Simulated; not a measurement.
# GaNHSeCl at 2 levels of theory: results, times and hardware

GaNHSeCl has 5 atoms, and is taken here as neutral and with spin multiplicity 1. A run at the r²SCAN-D4/def2-SVP level (101 basis functions) needed 1.5 s, on 1 thread of an AMD EPYC 9R45 (Zen 5). Every run below took under ten seconds.

Neighbour distances: Ga–Se 2.80 Å, Se–Cl 2.24 Å, N–Se 1.61 Å, Ga–N 2.04 Å. No bond of normal length joins GaNSeCl and H, which come within 1.94 Å. Single points, computed with an electronic-structure code. Each one ran with 1 thread of an AMD EPYC 9R45 (Zen 5).

| Method | Basis | Energy (hartree) | HOMO–LUMO gap (eV) | Wall time | Notes |
| --- | --- | --- | --- | --- | --- |
| r²SCAN-D4 | def2-SVP (101 functions) | −4841.09352 | 3.44 | 1.5 s | no search from other starts |
| HF | STO-3G (51 functions) | −4783.06393 | – | 1.2 s |  |

No ratio is drawn from the two times, since the runs differ in settings.

The r²SCAN-D4/def2-SVP run was launched with `dft run input.yaml --threads 1 --pin off --max-ram 2610MiB --events-out events.jsonl --progress --plain --runs-dir runs`.

Each time is the wall time of a single run on a shared host, where other jobs can slow it. The times of the program are those of a development build of December 2026. Unless noted, its times include a search for a lower state from other starts. The results hold for the settings shown, and need not be converged.
